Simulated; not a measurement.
# BeBr2: results and run times by method

BeBr2 has 3 atoms, and is taken here as neutral and with spin multiplicity 3, which need not be its ground state. A run at the CCSD(T)/def2-TZVPP level (115 basis functions) took 12 s, on 4 threads of an Arm Neoverse V1, building on an earlier run. Every run below took under a minute.

Neighbour distances: Br–Br 2.92 Å, Be–Br 2.16 Å. Single points, run with an electronic-structure code. Settings: unrestricted. Each run used 4 threads of an Arm Neoverse V1.

| Method | Basis | Energy (hartree) | Correlation energy (hartree) | Wall time | Notes |
| --- | --- | --- | --- | --- | --- |
| BLYP-D4 | def2-TZVP (115 functions) | −5163.09861 | – | 1.4 s | no search from other starts; started from an earlier run |
| PBE-D4 | def2-TZVP (115 functions) | −5162.24595 | – | 1.5 s | no search from other starts; started from an earlier run |
| r²SCAN-D4 | def2-TZVP (115 functions) | −5163.00994 | – | 3.7 s | no search from other starts; started from an earlier run |
| HF | STO-3G (41 functions) | −5103.78882 | – | 0.20 s | no search from other starts |
| HSE06-D4 | def2-TZVP (115 functions) | −5162.43341 | – | 2.5 s | no search from other starts; started from an earlier run |
| LC-ωPBE | def2-TZVP (115 functions) | −5162.30532 | – | 2.3 s | no search from other starts; started from an earlier run |
| PBE0-D4 | def2-TZVP (115 functions) | −5162.42561 | – | 3.6 s | started from an earlier run |
| MP2 | def2-TZVP (115 functions) | −5160.06427 | −0.59381 | 1.4 s | 18 frozen orbitals; no search from other starts; started from an earlier run |
| RPA@PBE | def2-TZVP (115 functions) | −5160.36125 | −0.92910 | 1.9 s | 18 frozen orbitals; no search from other starts; started from an earlier run |
| CCSD(T) | def2-TZVPP (115 functions) | −5160.10313 | −0.63266 | 12 s | 18 frozen orbitals; no search from other starts; started from an earlier run |

No ratio to PBE-D4/def2-TZVP is drawn for the higher levels, because of different settings or a start from an earlier run.

The CCSD(T)/def2-TZVPP run was launched with `dft run in.yaml --threads 4 --pin off --events-out ev --progress --plain --max-ram 3916MiB`.

Each time is the wall time of a single run on a shared host, where other jobs can slow it. The program was a development build of December 2026, and later builds may differ in speed. Unless noted, its times include a search for a lower state from other starts. Results belong to these settings; their convergence is not shown here.
